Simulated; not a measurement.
# How long does HSE06 take for CaBr2?

The system is a crystal of composition CaBr2. A run at the HSE06 level (6 atoms, 2×2×4 k mesh) finished in 35 s, on 4 threads of an Arm Neoverse V2.

Cell: 6 atoms, space group P4_2/mnm, edges of 6.810, 6.810 and 4.359 Å, angles of 90°, 33.69 Å³ per atom. Single points with forces, stress and bands on a path, computed with an electronic-structure code. Settings: no spin polarisation. Hardware for each run: 4 threads of an Arm Neoverse V2.

| Method | Basis | k mesh | Gap (eV) | Pressure (GPa) | Largest force (eV/Å) | Wall time | Notes |
| --- | --- | --- | --- | --- | --- | --- | --- |
| PBE | PAW, 420 eV | 4×4×6 | 4.44 | 0.7 | 0.011 | 5.5 s |  |
| r²SCAN | PAW, 500 eV | 4×4×6 | 5.00 | 0.0 | 0.002 | 6.1 s | also fields on a grid |
| HF | PAW, 420 eV | 2×2×4 | 12.37 | 3.3 | 0.078 | 46 s |  |
| HSE06 | PAW, 420 eV | 2×2×4 | 5.75 | 0.4 | 0.025 | 35 s |  |
| PBE0 | PAW, 420 eV | 2×2×4 | 6.46 | 0.3 | 0.025 | 34 s |  |

At the same numerical settings on the same kind of machine, PBE0 took about 0.73 times as long as HF. A ratio under one can come from fewer iterations or a quieter host.

Starting cell: 6 atoms, space group P4_2/mnm, edges of 6.862, 6.862 and 4.401 Å, angles of 90°, 34.54 Å³ per atom. Relaxations of cell and atoms, computed with an electronic-structure code. Further output: fields on a grid. Settings: a 4×4×6 k mesh; no spin polarisation. Each run used 4 threads of an Arm Neoverse V2.

| Method | Basis | Relaxed volume (Å³/atom) | Gap (eV) | Wall time |
| --- | --- | --- | --- | --- |
| PBEsol | PAW, 420 eV | 32.70 | 4.35 | 11 s |
| r²SCAN | PAW, 500 eV | 33.69 | 5.00 | 22 s |

No ratio is drawn from the two times, since the runs differ in settings.

The HSE06 run was launched with `dft run input.yaml --threads 4 --pin off --max-ram 5529MiB --backend cpu --events-out ev --progress --plain --runs-dir out`.

Each time is the wall time of a single run on a shared host, where other jobs can slow it. The times of the program are those of a development build of December 2026. Gaps are read on the k mesh, which can miss the band edges. The results hold for the settings shown, and need not be converged.
